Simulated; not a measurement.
Timings for CH2AgBrSi: r²SCAN, CCSD(T) and more

CH2AgBrSi (SMILES Br[Si+]1[CH2][Ag-]1) has 6 atoms, and is taken here as neutral and with spin multiplicity 1. A run at the CCSD(T)/def2-SVP level (105 basis functions) needed 20 s, on 2 threads of an Arm Neoverse V1.

Neighbour distances include: Ag–Si 2.74 Å, Ag–C 2.21 Å, Si–Br 2.35 Å, Si–C 1.87 Å. Single points, computed with an electronic-structure code. Settings: core potential. Hardware for each run: 2 threads of an Arm Neoverse V1.

Method   Basis                       Energy (hartree)  Correlation energy (hartree)  HOMO–LUMO gap (eV)  Dipole (D)  Wall time  Notes
PBE0     def2-TZVPD (195 functions)  −3049.50957       –                             3.57                5.15        9.3 s      also forces
MP2      def2-TZVPP (205 functions)  −3047.75681       −1.23566                      –                   –           7.5 s      15 frozen orbitals
CCSD(T)  def2-SVP (105 functions)    −3046.85908       −0.83277                      –                   –           20 s       15 frozen orbitals

No ratio to PBE0/def2-TZVPD is drawn for MP2/def2-TZVPP or CCSD(T)/def2-SVP, since the runs differ in settings.

Another geometry was used too. Neighbour distances include: Ag–Si 2.53 Å, Ag–C 2.19 Å, Si–Br 2.34 Å, Si–C 1.86 Å. Single point, computed with an electronic-structure code. Settings: def2-SVP (105 functions); no search from other starts; core potential. r²SCAN-D4 took 2.5 s on 2 threads of an Arm Neoverse V1. Result: energy −3049.48049 hartree.

The CCSD(T)/def2-SVP run was launched with:
    dft run input.yaml --threads 2 --pin off --max-ram 4350MiB --events-out events.jsonl --progress --plain --runs-dir runs

Times are wall-clock times, each measured once on a shared host, where other jobs can slow it. The times of the program are those of a development build of December 2026. Unless noted, its times include a search for a lower state from other starts. Results belong to these settings; their convergence is not shown here.
